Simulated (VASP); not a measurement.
# Timings for ThH: PBE, HSE06 and more

The system is a crystal of composition ThH. A run at the HSE06 level (2 atoms, 8×8×8 k mesh) took 34 min in VASP, with 1 MPI rank on an Intel Xeon.

Cell: 2 atoms, space group Fm-3m, edges of 3.662 Å, angles of 60°, 17.36 Å³ per atom. Single points, computed with VASP 6.6.1. Settings: no spin polarisation. Each one ran with 1 MPI rank on an Intel Xeon.
- PBE (plane waves to 500 eV with PAW (H, Th); 12×12×12 mesh; also fields on a grid): 22 s; no gap, pressure 0.1 GPa
- r²SCAN (plane waves to 800 eV with PAW (H, Th); 12×12×12 mesh): 5.2 min; no gap, pressure 0.6 GPa
- HSE06 (plane waves to 400 eV with PAW (H, Th); 8×8×8 mesh): 34 min; no gap, pressure 0.3 GPa

No ratio to PBE is drawn for r²SCAN or HSE06, since the runs differ in settings. The times of r²SCAN and HSE06 include a first step with PBE, which took 53 s and 6.2 s.

Each step of the HSE06 run was launched with `mpirun -np 1 vasp_std > vasp.out`.

Times are wall-clock times, each measured once on a shared host, where other jobs can slow it. The results hold for the settings shown, and need not be converged.
